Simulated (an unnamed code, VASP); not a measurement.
# The cost of calculations on Hf

The system is a crystal of composition Hf. A relaxation of cell and atoms at the B3LYP level (1 atom, 5×5×5 k mesh) needed 28 s in the unnamed code, on one NVIDIA H100 GPU and 2 threads of an AMD EPYC 7R13 (Zen 3).

Starting cell: 1 atom, space group Pm-3m, edges of 2.914 Å, angles of 90°, 24.74 Å³ per atom. Relaxations of cell and atoms, computed with the unnamed code. Settings: no spin polarisation.

| Method | Basis | k mesh | Relaxed volume (Å³/atom) | Gap (eV) | Wall time | Hardware | Notes |
| --- | --- | --- | --- | --- | --- | --- | --- |
| PBE | PAW, 420 eV | 9×9×9 | 24.77 | none | 2.5 s | 2 threads, Arm Neoverse V1 |  |
| r²SCAN | PAW, 500 eV | 9×9×9 | 24.22 | none | 5.7 s | 2 threads, Arm Neoverse V1 |  |
| HF | PAW, 420 eV | 5×5×5 | 28.30 | none | 4.8 min | 1 × NVIDIA H100 + 2 threads, AMD EPYC 7R13 (Zen 3) | also fields on a grid |
| B3LYP | PAW, 420 eV | 5×5×5 | 25.71 | none | 28 s | 1 × NVIDIA H100 + 2 threads, AMD EPYC 7R13 (Zen 3) |  |
| HSE06 | PAW, 420 eV | 5×5×5 | 25.13 | none | 32 s | 1 × NVIDIA H100 + 2 threads, AMD EPYC 7R13 (Zen 3) |  |
| PBE0 | PAW, 420 eV | 5×5×5 | 25.08 | none | 21 s | 1 × NVIDIA H100 + 2 threads, AMD EPYC 7R13 (Zen 3) | also fields on a grid |

No ratio to PBE is drawn for the higher levels, since the runs differ in hardware or settings.

The cell is the same as at the start above. Single points, computed with VASP 6.6.1. Settings: plane waves to 520 eV with PAW (Hf_pv); a 5×5×5 k mesh; no spin polarisation.

| Method | Gap (eV) | Pressure (GPa) |
| --- | --- | --- |
| LDA | none | −5.5 |
| r²SCAN | none | −0.5 |
| PBE0 | none | −0.5 |

Each step of the PBE0 (VASP) run was launched with `mpirun -np 1 vasp_std > vasp.out`.

Each time is the wall time of a single run on a host shared with other jobs, which makes it rough. Other jobs may have used the GPU too. The unnamed code was a development build of December 2026, and later builds may differ in speed. The results hold for the settings shown, and need not be converged.
